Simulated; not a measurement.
# What PBE and HSE06 cost for C64

The system is a slab of composition C64. A run at the HSE06 level (64 atoms, 1×2×1 k mesh) needed 4.7 min, on 7 threads of an Arm Neoverse V2.

Cell: 64 atoms, edges of 9.840, 9.840 and 21.350 Å, angles of 90°, 90° and 120°. Single points with forces, run with an electronic-structure code. Settings: a 3×3×1 k mesh; no spin polarisation. Hardware for each run: 8 threads of an Intel Xeon Platinum 8488C (Sapphire Rapids).
- LDA (plane waves to 420 eV with PAW): 7.7 s; no gap, largest force 0.022 eV/Å
- PBE (plane waves to 420 eV with PAW): 7.5 s; no gap, largest force 0.068 eV/Å
- r²SCAN (plane waves to 500 eV with PAW): 17 s; no gap, largest force 0.032 eV/Å

No ratio to PBE is drawn for r²SCAN, since the runs differ in settings.

Another structure of this composition: 64 atoms, edges of 10.052, 5.026 and 20.219 Å, angles of 90°. Single point with forces, populations and analysis of states, run with an electronic-structure code. Settings: plane waves to 420 eV with PAW; a 1×2×1 k mesh; no spin polarisation. HSE06 took 4.7 min on 7 threads of an Arm Neoverse V2. Result: gap 2.43 eV, largest force 0.614 eV/Å.

The forces show that the atoms are well away from equilibrium.

The r²SCAN run was launched with `dft run input.yaml --threads 8 --pin off --max-ram 24576MiB --backend cpu --events-out ev --progress --plain --runs-dir out`.

Each time is the wall time of a single run on a shared host, where other jobs can slow it. The times of the program are those of a development build of December 2026. Gaps lie between the cell's highest filled and lowest empty level on the k mesh. Results belong to these settings; their convergence is not shown here.
